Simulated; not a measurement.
# The cost of calculations on C2H5BSe

C2H5BSe (SMILES CB1C[Se]1) has 9 atoms, and is taken here as neutral and with spin multiplicity 3, which need not be its ground state. A run at the B3LYP5/cc-pVDZ level (94 basis functions) finished in 9.5 s, on 2 threads of an Arm Neoverse V1. Every run below took under ten seconds.

Neighbour distances: C–Se 2.01 Å, B–Se 1.87 Å, B–C 1.53 to 1.56 Å, C–H 1.08 to 1.09 Å. Single point, run with an electronic-structure code. Settings: def2-SVP (99 functions); unrestricted; no search from other starts. r²SCAN-D4 took 2.0 s on 2 threads of an Intel Xeon Platinum 8488C (Sapphire Rapids). Result: energy −2505.04196 hartree.

Another geometry was used too. Neighbour distances: C–Se 2.12 Å, B–Se 1.99 Å, B–C 1.60 to 1.62 Å, C–H 1.14 to 1.15 Å. The geometry need not be a minimum. Single point, run with an electronic-structure code. Settings: cc-pVDZ (94 functions); unrestricted. B3LYP5 took 9.5 s on 2 threads of an Arm Neoverse V1. Result: energy −2505.27729 hartree.

The B3LYP5/cc-pVDZ run was launched with `dft run in.yaml --threads 2 --pin off --events-out ev --progress --plain --max-ram 4352MiB`.

Each time is the wall time of a single run on a host shared with other jobs, which makes it rough. The program was a development build of December 2026, and later builds may differ in speed. Unless noted, its times include a search for a lower state from other starts. The results hold for the settings shown, and need not be converged.
